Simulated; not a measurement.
# Sn3Si3H12: results and run times by method

Sn3Si3H12 has 18 atoms, and is taken here with a charge of +1 and with spin multiplicity 2. A run at the B2PLYP/def2-SVP level (192 basis functions) needed 37 s, on 4 threads of an Arm Neoverse V2, building on an earlier run. Every run below took under a minute.

Neighbour distances: Sn–Si 2.58 Å, Sn–H 1.72 Å, Si–H 1.50 Å. Single points, run with an electronic-structure code. Settings: def2-SVP (192 functions); unrestricted; no search from other starts; core potential. Each run used 4 threads of an Arm Neoverse V2.
- PBE-D4 (started from an earlier run): 7.5 s; energy −1517.53012 hartree
- PBE0-D4: 14 s; energy −1517.65399 hartree
- B2PLYP (27 frozen orbitals; started from an earlier run): 37 s; energy −1516.73877 hartree

No ratio to PBE-D4 is drawn for PBE0-D4 or B2PLYP, because of different settings or a start from an earlier run.

The B2PLYP run was launched with `dft run in.yaml --threads 4 --pin off --events-out ev --progress --plain --max-ram 4787MiB`.

Each time is the wall time of a single run on a shared host, where other jobs can slow it. The program was a development build of December 2026, and later builds may differ in speed. Results belong to these settings; their convergence is not shown here.
